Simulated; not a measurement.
Timings for C2H5BF: r²SCAN, CCSD(T) and more

C2H5BF (SMILES CC[B+]F) has 9 atoms, and is taken here with a charge of +1 and with spin multiplicity 1. A run at the CCSD(T)/def2-TZVP level (154 basis functions) finished in 22 s, on 2 threads of an Intel Xeon at 2.7 GHz.

Neighbour distances: B–F 1.23 Å, C–C 1.55 Å, B–C 1.48 Å, C–H 1.09 to 1.11 Å. Single points, computed with an electronic-structure code. Each one ran with 2 threads of an Intel Xeon at 2.7 GHz.

Method   Basis                       Energy (hartree)  Correlation energy (hartree)  HOMO–LUMO gap (eV)  Wall time  Notes
PBE0     def2-TZVPD (196 functions)  −203.49960        –                             8.43                3.3 s      also forces
CCSD(T)  def2-TZVP (154 functions)   −203.32318        −0.70605                      –                   22 s       4 frozen orbitals

No cost ratio is given, since the runs differ in settings.

Another geometry was used too. Neighbour distances: B–F 1.23 Å, C–C 1.57 Å, B–C 1.48 Å, C–H 1.08 to 1.10 Å. Single point, computed with an electronic-structure code. Settings: def2-SVP (81 functions); no search from other starts. r²SCAN-D4 took 1.1 s on 2 threads of an Intel Xeon at 2.7 GHz. Result: energy −203.37962 hartree.

The CCSD(T)/def2-TZVP run was launched with:
    dft run input.yaml --threads 2 --pin off --max-ram 4350MiB --events-out events.jsonl --progress --plain --runs-dir runs

Times are wall-clock times, each measured once on a host shared with other jobs, which makes it rough. The times of the program are those of a development build of December 2026. Unless noted, its times include a search for a lower state from other starts. Results belong to these settings; their convergence is not shown here.
